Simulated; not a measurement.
# What r²SCAN and CCSD(T) cost for C3H6N2

C3H6N2 (SMILES CN=CC=N) has 11 atoms, and is taken here as neutral and with spin multiplicity 1. A run at the CCSD(T)/def2-SVP level (100 basis functions) needed 8.7 s, on 2 threads of an Intel Xeon at 2.7 GHz. Every run below took under ten seconds.

Neighbour distances: C–N 1.28 to 1.44 Å, C–C 1.47 Å, N–H 1.04 Å, C–H 1.11 to 1.12 Å. Single points, run with an electronic-structure code. Hardware for each run: 2 threads of an Intel Xeon at 2.7 GHz.
- PBE0 (def2-TZVPD, 239 functions; also forces): 7.2 s; energy −227.20297 hartree, HOMO–LUMO gap 5.95 eV, dipole 0.83 D
- MP2 (def2-TZVPP, 239 functions; 5 frozen orbitals): 6.3 s; energy −226.93172 hartree, correlation energy −0.89457 hartree
- CCSD(T) (def2-SVP, 100 functions; 5 frozen orbitals): 8.7 s; energy −226.58481 hartree, correlation energy −0.80632 hartree

No ratio to PBE0/def2-TZVPD is drawn for MP2/def2-TZVPP or CCSD(T)/def2-SVP, since the runs differ in settings.

Another geometry was used too. Neighbour distances: C–N 1.26 to 1.42 Å, C–C 1.46 Å, N–H 1.02 Å, C–H 1.08 to 1.10 Å. Single point, run with an electronic-structure code. Settings: def2-SVP (100 functions); no search from other starts. r²SCAN-D4 took 1.2 s on 2 threads of an Intel Xeon at 2.7 GHz. Result: energy −227.07849 hartree.

The CCSD(T)/def2-SVP run was launched with `dft run input.yaml --threads 2 --pin off --max-ram 4350MiB --events-out events.jsonl --progress --plain --runs-dir runs`.

Each time is the wall time of a single run on a shared host, where other jobs can slow it. The program was a development build of December 2026, and later builds may differ in speed. Unless noted, its times include a search for a lower state from other starts. Results belong to these settings; their convergence is not shown here.
